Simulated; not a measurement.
# C8H4Se: results and run times by method

C8H4Se (SMILES C#Cc1c[se]cc1C#C) has 13 atoms, and is taken here as neutral and with spin multiplicity 1. A run at the CCSD(T)/def2-SVP level (164 basis functions) needed 2.7 min, on 2 threads of an AMD EPYC 7R43 (Zen 3). Every run below took under five minutes.

Neighbour distances: C–Se 1.86 Å, C–C 1.23 to 1.46 Å, C–H 1.08 to 1.10 Å. Single points, computed with an electronic-structure code. Each run used 2 threads of an AMD EPYC 7R43 (Zen 3).

| Method | Basis | Energy (hartree) | Correlation energy (hartree) | Wall time | Notes |
| --- | --- | --- | --- | --- | --- |
| MP2 | def2-TZVPP (352 functions) | −2706.56288 | −1.50358 | 36 s | 17 frozen orbitals |
| CCSD(T) | def2-SVP (164 functions) | −2705.76884 | −1.34509 | 2.7 min | 17 frozen orbitals |

No ratio is drawn from the two times, since the runs differ in settings.

Another geometry was used too. Neighbour distances: C–Se 1.85 Å, C–C 1.20 to 1.44 Å, C–H 1.05 to 1.08 Å. Single point, run with an electronic-structure code. Settings: def2-SVP (164 functions); no search from other starts. r²SCAN-D4 took 4.5 s on 2 threads of an AMD EPYC 7R43 (Zen 3). Result: energy −2707.94769 hartree, HOMO–LUMO gap 3.96 eV.

The CCSD(T)/def2-SVP run was launched with `dft run input.yaml --threads 2 --pin off --max-ram 5220MiB --events-out events.jsonl --progress --plain --runs-dir runs`.

Each time is the wall time of a single run on a host shared with other jobs, which makes it rough. The program was a development build of December 2026, and later builds may differ in speed. Unless noted, its times include a search for a lower state from other starts. Results belong to these settings; their convergence is not shown here.
